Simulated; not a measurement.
# How long does CCSD(T) take for C2H10AlAsO?

C2H10AlAsO (SMILES [CH3][Al-]([CH3])([OH])[AsH3+]) has 15 atoms, and is taken here as neutral and with spin multiplicity 1. A run at the CCSD(T)/def2-SVP level (142 basis functions) took 28 s, on 4 threads of an Arm Neoverse V2. Every run below took under a minute.

Neighbour distances include: Al–As 2.75 Å, Al–O 1.73 Å, Al–C 1.96 Å, As–H 1.51 Å. Single points, computed with an electronic-structure code. Each one ran with 4 threads of an Arm Neoverse V2.

| Method | Basis | Energy (hartree) | Correlation energy (hartree) | HOMO–LUMO gap (eV) | Dipole (D) | Wall time | Notes |
| --- | --- | --- | --- | --- | --- | --- | --- |
| LDA | def2-TZVPP (323 functions) | −2630.20968 | – | 5.02 | – | 2.5 s |  |
| revPBE-D4 | def2-TZVPP (323 functions) | −2635.64355 | – | 5.06 | – | 4.0 s |  |
| B97M-V | def2-TZVPP (323 functions) | −2635.41015 | – | 5.49 | – | 18 s |  |
| r²SCAN-D4 | def2-TZVPP (323 functions) | −2635.77788 | – | 5.53 | 3.05 | 10 s | also forces |
| HSE06-D4 | def2-TZVPP (323 functions) | −2635.32156 | – | 6.37 | – | 8.0 s |  |
| LC-ωPBE | def2-TZVPP (323 functions) | −2635.43042 | – | 12.11 | – | 5.5 s |  |
| PBE0-D4 | def2-TZVPP (323 functions) | −2635.33580 | – | 7.15 | – | 7.0 s |  |
| PBE-QIDH | def2-TZVPP (323 functions) | −2634.89981 | – | – | – | 13 s | 17 frozen orbitals |
| MP2 | def2-TZVPP (323 functions) | −2633.65623 | −0.98005 | – | – | 8.5 s | 17 frozen orbitals |
| RPA@PBE | def2-TZVPP (323 functions) | −2634.22920 | −1.62129 | – | – | 13 s | 17 frozen orbitals |
| CCSD(T) | def2-SVP (142 functions) | −2633.00814 | −0.88346 | – | – | 28 s | 17 frozen orbitals |

At the same numerical settings on the same kind of machine, PBE-QIDH/def2-TZVPP took about 5.0 times as long as LDA/def2-TZVPP, MP2/def2-TZVPP about 3.4 times and RPA@PBE/def2-TZVPP about 5.2 times. No ratio to LDA/def2-TZVPP is drawn for r²SCAN-D4/def2-TZVPP or CCSD(T)/def2-SVP, since the runs differ in settings.

The CCSD(T)/def2-SVP run was launched with `dft run in.yaml --threads 4 --pin off --events-out ev --progress --plain --max-ram 11315MiB`.

Each time is the wall time of a single run on a host shared with other jobs, which makes it rough. The program was a development build of December 2026, and later builds may differ in speed. Unless noted, its times include a search for a lower state from other starts. Results belong to these settings; their convergence is not shown here.
